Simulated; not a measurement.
# CH6Al2BF: results and run times by method

CH6Al2BF has 11 atoms, and is taken here as neutral and with spin multiplicity 1. A run at the r²SCAN-D4/def2-SVP level (108 basis functions) needed 1.9 s, on 2 threads of an Arm Neoverse V2. Every run below took under ten seconds.

Neighbour distances include: Al–Al 2.60 Å, Al–F 1.66 Å, Al–C 2.07 Å, Al–B 2.06 Å. No bond of normal length joins CH4Al2BF, H and H, which come within 0.86 Å. Single points, computed with an electronic-structure code. Hardware for each run: 2 threads of an Arm Neoverse V2.

| Method | Basis | Energy (hartree) | Wall time | Notes |
| --- | --- | --- | --- | --- |
| r²SCAN-D4 | def2-SVP (108 functions) | −650.79581 | 1.9 s | no search from other starts |
| HF | STO-3G (39 functions) | −641.18986 | 0.14 s |  |

No cost ratio is given, since the runs differ in settings.

The r²SCAN-D4/def2-SVP run was launched with `dft run input.yaml --threads 2 --pin off --max-ram 4350MiB --events-out events.jsonl --progress --plain --runs-dir runs`.

Times are wall-clock times, each measured once on a shared host, where other jobs can slow it. The times of the program are those of a development build of December 2026. Unless noted, its times include a search for a lower state from other starts. Results belong to these settings; their convergence is not shown here.
